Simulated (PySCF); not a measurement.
# CeF2 at 2 levels of theory: results, times and hardware

CeF2 has 3 atoms, and is taken here as neutral and with spin multiplicity 1. A run at the r²SCAN level (59 basis functions) took 1.9 s in PySCF, on 2 threads of an Arm Neoverse V1, building on an earlier run.

Neighbour distances: Ce–F 2.17 Å. Single points with forces, run with PySCF 2.14.0. Settings: Ce lcecp-0-SVP with ECP48, F def2-SVP (59 functions); density fitting; 2 f electrons in the core, outside the multiplicity; started from an earlier run. Each one ran with 2 threads of an Arm Neoverse V1.

| Method | Energy (hartree) | HOMO–LUMO gap (eV) | Dipole (D) | Wall time |
| --- | --- | --- | --- | --- |
| PBE | −226.15701 | 4.14 | 6.06 | 1.7 s |
| r²SCAN | −226.25921 | 5.03 | 6.42 | 1.9 s |

No cost ratio is given, because of a start from an earlier run.

The r²SCAN run was launched with `OMP_NUM_THREADS=2 python run.py`.

Times are wall-clock times, each measured once on a host shared with other jobs, which makes it rough. Results belong to these settings; their convergence is not shown here.
